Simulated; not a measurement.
Timings for Si19N24: PBEsol and HSE06

The system is a supercell of composition Si19N24 with a charge of −1 per cell. A run at the HSE06 level (43 atoms, 1×1×1 shifted k mesh) took 89 s, on 7 threads of an Arm Neoverse V2.

Cell: 43 atoms, edges of 7.625, 7.625 and 8.731 Å, angles of 90°, 90° and 120°, 10.22 Å³ per atom. Single point with forces, populations and analysis of states, run with an electronic-structure code. Settings: plane waves to 420 eV with PAW; a 1×1×1 shifted k mesh; spin-polarised; symmetry off. HSE06 took 89 s on 7 threads of an Arm Neoverse V2. Result: gap 1.76 eV, largest force 0.260 eV/Å, net moment 1.00 μB.

Starting cell: 43 atoms, edges of 7.625, 7.625 and 8.731 Å, angles of 90°, 90° and 120°, 10.22 Å³ per atom. Its atoms' positions may differ from those above. Relaxation of the atoms, computed with an electronic-structure code. Further output: populations. Settings: plane waves to 420 eV with PAW; a 1×1×1 shifted k mesh; spin-polarised; symmetry off. PBEsol took 45 s on 7 threads of an Arm Neoverse V2. Result: gap 0.69 eV, net moment 1.00 μB.

The HSE06 run was launched with:
    dft run in.yaml --threads 7 --pin off --max-ram 13300MiB --runs-dir r --events-out ev --progress --plain

Each time is the wall time of a single run on a host shared with other jobs, which makes it rough. The program was a development build of December 2026, and later builds may differ in speed. With spin, its times can include a search for a lower state. Gaps lie between the cell's highest filled and lowest empty level on the k mesh. The 1×1×1 mesh is coarse, and a denser one would cost more. The results hold for the settings shown, and need not be converged.
